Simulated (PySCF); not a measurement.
# Timings for C5H11N: KT2 and PBE0

C5H11N (SMILES CC=CCCN) has 17 atoms, and is taken here as neutral and with spin multiplicity 1. An NMR calculation at the PBE0/pcSseg-1 level (157 basis functions) needed 28 s in PySCF, on 1 thread of an Arm Neoverse N1. Every run below took under a minute.

Neighbour distances: C–N 1.45 Å, C–C 1.32 to 1.54 Å, N–H 1.02 Å, C–H 1.08 to 1.10 Å. NMR calculations with field gradients, computed with PySCF 2.14.0 (with in-house routines). Settings: pcSseg-1 (157 functions); density fitting. Each run used 1 thread of an Arm Neoverse N1.

| Method | Mean C shielding (ppm) | Mean H shielding (ppm) | HOMO–LUMO gap (eV) | Wall time | Notes |
| --- | --- | --- | --- | --- | --- |
| KT2 | 110.2 | 29.17 | 4.90 | 42 s | also a triplet excitation |
| PBE0 | 108.6 | 29.25 | 7.21 | 28 s |  |

No ratio is drawn from the two times, since the runs differ in settings.

Times are wall-clock times, each measured once on a host shared with other jobs, which makes it rough. The results hold for the settings shown, and need not be converged.
